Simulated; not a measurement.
GaNHSeCl: results and run times by method

GaNHSeCl (SMILES [Cl][Ga][NH][Se]) has 5 atoms, and is taken here as neutral and with spin multiplicity 3, which need not be its ground state. A run at the CCSD(T)/def2-SVP level (101 basis functions) finished in 35 s, on 1 thread of an AMD EPYC 9R45 (Zen 5). Every run below took under a minute.

Neighbour distances: Ga–Cl 2.21 Å, N–Se 1.79 Å, Ga–N 1.93 Å, N–H 1.02 Å. Single points, run with an electronic-structure code. Settings: unrestricted. Hardware for each run: 1 thread of an AMD EPYC 9R45 (Zen 5).

Method   Basis                       Energy (hartree)  Correlation energy (hartree)  Wall time  Notes
MP2      def2-TZVPP (183 functions)  −4838.53650       −0.83726                      27 s       24 frozen orbitals
CCSD(T)  def2-SVP (101 functions)    −4837.65881       −0.73349                      35 s       24 frozen orbitals

No cost ratio is given, since the runs differ in settings.

Another geometry was used too. Neighbour distances: Ga–Cl 2.18 Å, N–Se 1.74 Å, Ga–N 2.21 Å, N–H 1.02 Å. Single point, run with an electronic-structure code. Settings: def2-SVP (101 functions); unrestricted; no search from other starts. r²SCAN-D4 took 2.6 s on 1 thread of an AMD EPYC 9R45 (Zen 5). Result: energy −4841.17561 hartree.

The CCSD(T)/def2-SVP run was launched with:
    dft run input.yaml --threads 1 --pin off --max-ram 2610MiB --events-out events.jsonl --progress --plain --runs-dir runs

Times are wall-clock times, each measured once on a host shared with other jobs, which makes it rough. The program was a development build of December 2026, and later builds may differ in speed. Unless noted, its times include a search for a lower state from other starts. The results hold for the settings shown, and need not be converged.
